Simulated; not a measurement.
# The cost of calculations on CH6ClGa

CH6ClGa has 9 atoms, and is taken here as neutral and with spin multiplicity 1. A geometry optimisation at the CAM-B3LYP/def2-SVP level (94 basis functions) finished in 31 s, on 4 threads of an Intel Xeon Platinum 8259CL (Cascade Lake). Every run below took under a minute.

Neighbour distances at the start include: Ga–Cl 2.17 Å, Ga–C 1.97 Å, Ga–H 1.56 Å, C–H 1.10 Å. No bond of normal length joins CH4ClGa and H2, which come within 2.18 Å. Geometry optimisation, run with an electronic-structure code. Settings: def2-SVP (94 functions). CAM-B3LYP took 31 s on 4 threads of an Intel Xeon Platinum 8259CL (Cascade Lake). Result: energy −2426.46806 hartree, dipole 2.45 D.

Neighbour distances at the start include: Ga–Cl 2.22 Å, Ga–C 1.95 Å, Ga–H 1.56 Å, C–H 1.10 Å. No bond of normal length joins CH4ClGa and H2, which come within 2.48 Å. Geometry optimisation, computed with an electronic-structure code. Settings: def2-SVP (94 functions). r²SCAN-D4 took 49 s on 2 threads of an Arm Neoverse V1. Result: energy −2426.30729 hartree, dipole 2.59 D.

The CAM-B3LYP run was launched with `dft run input.yaml --threads 4 --pin off --max-ram 5120MiB --backend cpu --events-out ev --progress --plain --runs-dir out`.

Times are wall-clock times, each measured once on a shared host, where other jobs can slow it. The times of the program are those of a development build of December 2026. Unless noted, its times include a search for a lower state from other starts. Results belong to these settings; their convergence is not shown here.
